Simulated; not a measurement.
# What PBE and r²SCAN cost for NiS

The system is a crystal of composition NiS. A relaxation of cell and atoms at the r²SCAN level (2 atoms, 16×16×16 k mesh) needed 80 s, on 2 threads of an Intel Xeon Platinum 8488C (Sapphire Rapids). Every run below took under five minutes.

Starting cell: 2 atoms, space group Fm-3m, edges of 3.064 Å, angles of 60°, 10.17 Å³ per atom. Relaxations of cell and atoms, computed with an electronic-structure code. Settings: spin-polarised.

| Method | Basis | k mesh | Relaxed volume (Å³/atom) | Gap (eV) | Wall time | Hardware |
| --- | --- | --- | --- | --- | --- | --- |
| PBE | PAW, 420 eV | 17×17×17 | 13.25 | none | 72 s | 1 thread, Arm Neoverse V2 |
| r²SCAN | PAW, 500 eV | 16×16×16 | 13.04 | none | 80 s | 2 threads, Intel Xeon Platinum 8488C (Sapphire Rapids) |

No cost ratio is given, since the runs differ in hardware and settings.

The r²SCAN run was launched with `dft run input.yaml --threads 2 --pin off --max-ram 7168MiB --backend cpu --events-out ev --progress --plain --runs-dir out`.

Times are wall-clock times, each measured once on a host shared with other jobs, which makes it rough. The times of the program are those of a development build of December 2026. With spin, its times can include a search for a lower state. Some runs may not have reached the lowest state. The results hold for the settings shown, and need not be converged.
